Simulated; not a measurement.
# What PBE and CCSD(T) cost for AlBSiH5O

AlBSiH5O has 9 atoms, and is taken here with a charge of +1 and with spin multiplicity 1. A run at the CCSD(T)/def2-TZVPP level (216 basis functions) took 61 s, on 2 threads of an Arm Neoverse V2. Every run below took under five minutes.

Neighbour distances: Al–B 2.47 Å, B–O 1.24 Å, Si–H 1.48 to 1.54 Å, O–H 0.96 Å. No bond of normal length joins SiH4 and AlBHO, which come within 2.03 Å. Single points, computed with an electronic-structure code. Settings: def2-TZVPP (216 functions). Hardware for each run: 2 threads of an Arm Neoverse V2.
- PBE-D4: 2.4 s; energy −634.35891 hartree
- r²SCAN-D4: 4.9 s; energy −634.65034 hartree
- B3LYP-D4: 3.2 s; energy −634.83757 hartree
- PBE0-D4: 3.2 s; energy −634.41414 hartree, HOMO–LUMO gap 4.30 eV
- ωB97M-V: 12 s; energy −634.69423 hartree
- CCSD(T) (12 frozen orbitals): 61 s; energy −633.68628 hartree, correlation energy −0.57238 hartree

With matching settings and hardware, r²SCAN-D4 took about 2.0 times as long as PBE-D4, ωB97M-V about 4.8 times and CCSD(T) about 25 times.

The CCSD(T) run was launched with `dft run in.yaml --threads 2 --pin off --events-out ev --progress --plain --max-ram 4352MiB`.

Each time is the wall time of a single run on a host shared with other jobs, which makes it rough. The program was a development build of December 2026, and later builds may differ in speed. Unless noted, its times include a search for a lower state from other starts. The results hold for the settings shown, and need not be converged.
